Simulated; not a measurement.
The cost of calculations on C3H6O3

C3H6O3 (SMILES CC(O)(O)C=O) has 12 atoms, and is taken here as neutral and with spin multiplicity 1. A run at the CCSD(T)/def2-TZVPP level (270 basis functions) took 5.5 min, on 4 threads of an Arm Neoverse V2.

Neighbour distances: C–O 1.20 to 1.41 Å, C–C 1.51 to 1.53 Å, O–H 0.96 to 0.97 Å, C–H 1.09 to 1.11 Å. Single points, run with an electronic-structure code. Hardware for each run: 4 threads of an Arm Neoverse V2.

Method      Basis                       Energy (hartree)  Correlation energy (hartree)  HOMO–LUMO gap (eV)  Dipole (D)  Wall time  Notes
LDA         def2-TZVPP (270 functions)  −341.04904        –                             3.58                –           1.4 s
BLYP-D4     def2-TZVPP (270 functions)  −343.66813        –                             3.77                –           2.2 s
B97M-V      def2-TZVPP (270 functions)  −343.67216        –                             4.50                –           10 s
r²SCAN-D4   def2-TZVPP (270 functions)  −343.56180        –                             4.23                0.92        5.0 s      also forces
HSE06-D4    def2-TZVPP (270 functions)  −343.34830        –                             5.65                –           3.4 s
PBE0-D4     def2-TZVPP (270 functions)  −343.36555        –                             6.45                –           3.2 s
r²SCAN0-D4  def2-TZVPP (270 functions)  −343.51296        –                             6.80                –           5.5 s
PBE-QIDH    def2-TZVPP (270 functions)  −343.30990        –                             –                   –           7.0 s      6 frozen orbitals
MP2         def2-QZVPP (522 functions)  −343.13369        −1.29577                      –                   –           34 s       6 frozen orbitals
RPA@PBE     def2-TZVPP (270 functions)  −343.63386        −1.88264                      –                   –           6.5 s      6 frozen orbitals
CCSD(T)     def2-TZVPP (270 functions)  −343.10323        −1.28090                      –                   –           5.5 min    6 frozen orbitals

With matching settings and hardware, PBE-QIDH/def2-TZVPP took about 5.2 times as long as LDA/def2-TZVPP, RPA@PBE/def2-TZVPP about 4.8 times and CCSD(T)/def2-TZVPP about 250 times. No ratio to LDA/def2-TZVPP is drawn for r²SCAN-D4/def2-TZVPP or MP2/def2-QZVPP, since the runs differ in settings.

The CCSD(T)/def2-TZVPP run was launched with:
    dft run in.yaml --threads 4 --pin off --events-out ev --progress --plain --max-ram 10444MiB

Each time is the wall time of a single run on a shared host, where other jobs can slow it. The times of the program are those of a development build of December 2026. Unless noted, its times include a search for a lower state from other starts. The results hold for the settings shown, and need not be converged.
